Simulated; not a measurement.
# The cost of calculations on GeSi4N2H14

GeSi4N2H14 (SMILES [SiH3][N]([SiH3])[GeH2][N]([SiH3])[SiH3]) has 21 atoms, and is taken here as neutral and with spin multiplicity 1. A run at the CCSD(T)/def2-TZVPP level (474 basis functions) finished in 47 s, on one NVIDIA H100 GPU and 4 threads of an AMD EPYC 7R13 (Zen 3). Every run below took under a minute.

Neighbour distances: Ge–N 1.84 Å, Si–N 1.73 Å, Ge–H 1.54 Å, Si–H 1.49 Å. Single points, computed with an electronic-structure code. Hardware for each run: one NVIDIA H100 GPU and 4 threads of an AMD EPYC 7R13 (Zen 3).

| Method | Basis | Energy (hartree) | Correlation energy (hartree) | HOMO–LUMO gap (eV) | Dipole (D) | Wall time | Notes |
| --- | --- | --- | --- | --- | --- | --- | --- |
| BLYP-D4 | def2-TZVPP (474 functions) | −3353.10217 | – | 5.12 | – | 4.5 s |  |
| revPBE-D4 | def2-TZVPP (474 functions) | −3352.68103 | – | 5.14 | – | 4.7 s |  |
| B97M-V | def2-TZVPP (474 functions) | −3352.38508 | – | 5.63 | – | 3.6 s |  |
| r²SCAN-D4 | def2-TZVPP (474 functions) | −3352.90662 | – | 5.64 | 0.75 | 3.4 s | also forces |
| HSE06-D4 | def2-TZVPP (474 functions) | −3352.17337 | – | 6.41 | – | 4.9 s |  |
| LC-ωPBE | def2-TZVPP (474 functions) | −3352.38165 | – | 12.02 | – | 4.6 s |  |
| PBE0-D4 | def2-TZVPP (474 functions) | −3352.20760 | – | 7.18 | – | 4.7 s |  |
| B2PLYP | def2-TZVPP (474 functions) | −3352.13514 | – | – | – | 5.5 s | 31 frozen orbitals |
| MP2 | def2-QZVPP (903 functions) | −3349.96561 | −1.52048 | – | – | 12 s | 31 frozen orbitals |
| RPA@PBE | def2-TZVPP (474 functions) | −3350.33924 | −2.10564 | – | – | 4.6 s | 31 frozen orbitals |
| CCSD(T) | def2-TZVPP (474 functions) | −3349.69052 | −1.33042 | – | – | 47 s | 31 frozen orbitals |

No ratio to BLYP-D4/def2-TZVPP is drawn for the higher levels, because of different settings or a GPU on a shared host.

The CCSD(T)/def2-TZVPP run was launched with `dft run in.yaml --threads 4 --pin off --events-out ev --progress --plain --max-ram 46080MiB --backend cuda --devices 0, --max-vram 37GiB`.

Each time is the wall time of a single run on a host shared with other jobs, which makes it rough. Other jobs may have used the GPU too. The program was a development build of December 2026, and later builds may differ in speed. Unless noted, its times include a search for a lower state from other starts. The results hold for the settings shown, and need not be converged.
